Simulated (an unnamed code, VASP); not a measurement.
# What HSE06 cost for Ba6Y2Sn8O24

The system is a supercell of composition Ba6Y2Sn8O24. A run at the HSE06 level (40 atoms, 1×1×1 shifted k mesh) took 94 s in the unnamed code, on 7 threads of an Arm Neoverse V2.

Cell: 40 atoms, edges of 8.244 Å, angles of 90°, 14.01 Å³ per atom. Single point with forces, populations and analysis of states, computed with the unnamed code. Settings: plane waves to 420 eV with PAW; a 1×1×1 shifted k mesh; no spin polarisation; symmetry off. HSE06 took 94 s on 7 threads of an Arm Neoverse V2. Result: gap 2.07 eV, largest force 0.147 eV/Å.

At one k point in this cell, the results of HSE06 may be off.

The cell is the same as above. Single point with forces, stress and fields on a grid, run with VASP 6.6.1. Settings: plane waves to 520 eV with PAW (Ba_sv, O, Sn_d, Y_sv); a 1×1×1 shifted k mesh; no spin polarisation; symmetry off. PBEsol result: gap 1.56 eV, pressure 2.9 GPa, largest force 0.151 eV/Å.

The HSE06 run was launched with `dft run in.yaml --threads 7 --pin off --max-ram 13300MiB --runs-dir r --events-out ev --progress --plain`.

Times are wall-clock times, each measured once on a shared host, where other jobs can slow it. The times of the unnamed code are those of a development build of December 2026. Gaps lie between the cell's highest filled and lowest empty level on the k mesh. The 1×1×1 mesh is coarse, and a denser one would cost more. Results belong to these settings; their convergence is not shown here.
